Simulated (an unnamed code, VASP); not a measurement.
# Timings for NaHF2: r²SCAN

The system is a crystal of composition NaHF2. A relaxation of cell and atoms at the r²SCAN+rVV10 level (8 atoms, 8×8×8 k mesh) took 81 min in VASP, with 1 MPI rank on an Intel Xeon.

Starting cell: 8 atoms, space group I-42d, edges of 4.577 Å, angles of 118.5°, 118.5° and 92.6°, 8.66 Å³ per atom. Relaxation of cell and atoms, run with VASP 6.6.1. Settings: plane waves to 660 eV with PAW (F, H, Na_pv); an 8×8×8 k mesh; no spin polarisation. r²SCAN+rVV10 took 81 min with 1 MPI rank on an Intel Xeon. Result: relaxed volume 8.29 Å³/atom, gap 6.25 eV.

The time of r²SCAN+rVV10 includes a first relaxation with PBE, which took 13 min.

Starting cell: 8 atoms, space group I-42d, edges of 5.495 Å, angles of 131.5°, 131.5° and 71.1°, 11.40 Å³ per atom. Relaxation of cell and atoms, computed with the unnamed code. Further output: fields on a grid. Settings: plane waves to 420 eV with PAW; a 6×6×6 k mesh; no spin polarisation; PBEsol. Result: relaxed volume 8.66 Å³/atom, gap 5.32 eV.

Each step of the r²SCAN+rVV10 run was launched with `mpirun -np 1 vasp_std > vasp.out`.

Times are wall-clock times, each measured once on a shared host, where other jobs can slow it. Gaps are read on the k mesh, which can miss the band edges. The results hold for the settings shown, and need not be converged.
